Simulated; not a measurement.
# C3H8BGa at 3 levels of theory: results, times and hardware

C3H8BGa has 13 atoms, and is taken here with a charge of −1 and with spin multiplicity 2. A run at the B2PLYP/aug-cc-pVTZ level (427 basis functions) took 79 s, on 4 threads of an Arm Neoverse V2. Every run below took under five minutes.

Neighbour distances include: Ga–C 1.97 Å, Ga–B 2.07 Å, C–C 1.34 to 1.50 Å, Ga–H 1.58 Å. Single points, computed with an electronic-structure code. Settings: unrestricted. Each one ran with 4 threads of an Arm Neoverse V2.
- PBEsol-D3(BJ)-ATM (STO-3G, 46 functions; also forces): 4.2 s; energy −2041.68787 hartree
- wPBEh (cc-pVTZ, 275 functions; density fitting; also forces): 12 s; energy −2068.42596 hartree
- B2PLYP (aug-cc-pVTZ, 427 functions; 13 frozen orbitals): 79 s; energy −2068.33639 hartree

No ratio to PBEsol-D3(BJ)-ATM/STO-3G is drawn for B2PLYP/aug-cc-pVTZ, since the runs differ in settings.

The B2PLYP/aug-cc-pVTZ run was launched with `dft run in.yaml --threads 4 --pin off --events-out ev --progress --plain --max-ram 10444MiB`.

Times are wall-clock times, each measured once on a host shared with other jobs, which makes it rough. The program was a development build of December 2026, and later builds may differ in speed. Unless noted, its times include a search for a lower state from other starts. Results belong to these settings; their convergence is not shown here.
